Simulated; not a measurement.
# How long does CCSD(T) take for C2H6AlFS?

C2H6AlFS (SMILES [CH3][Al]([F])[CH2]S) has 11 atoms, and is taken here as neutral and with spin multiplicity 1. A run at the CCSD(T)/def2-SVP level (108 basis functions) needed 11 s, on 2 threads of an Intel Xeon Platinum 8259CL (Cascade Lake). Every run below took under a minute.

Neighbour distances include: C–S 1.83 Å, Al–F 1.67 Å, Al–C 1.94 to 1.96 Å, S–H 1.36 Å. Single points, computed with an electronic-structure code. Hardware for each run: 2 threads of an Intel Xeon Platinum 8259CL (Cascade Lake).
- MP2 (def2-TZVPP, 261 functions; 13 frozen orbitals): 9.3 s; energy −819.16063 hartree, correlation energy −0.85885 hartree
- CCSD(T) (def2-SVP, 108 functions; 13 frozen orbitals): 11 s; energy −818.59752 hartree, correlation energy −0.73647 hartree

No ratio is drawn from the two times, since the runs differ in settings.

Another geometry was used too. Neighbour distances include: C–S 1.84 Å, Al–F 1.65 Å, Al–C 1.98 to 2.01 Å, S–H 1.34 Å. Single point, run with an electronic-structure code. Settings: def2-SVP (108 functions); no search from other starts. r²SCAN-D4 took 2.0 s on 2 threads of an Intel Xeon Platinum 8259CL (Cascade Lake). Result: energy −819.88454 hartree, HOMO–LUMO gap 4.63 eV.

The CCSD(T)/def2-SVP run was launched with `dft run input.yaml --threads 2 --pin off --max-ram 5220MiB --events-out events.jsonl --progress --plain --runs-dir runs`.

Each time is the wall time of a single run on a host shared with other jobs, which makes it rough. The times of the program are those of a development build of December 2026. Unless noted, its times include a search for a lower state from other starts. The results hold for the settings shown, and need not be converged.
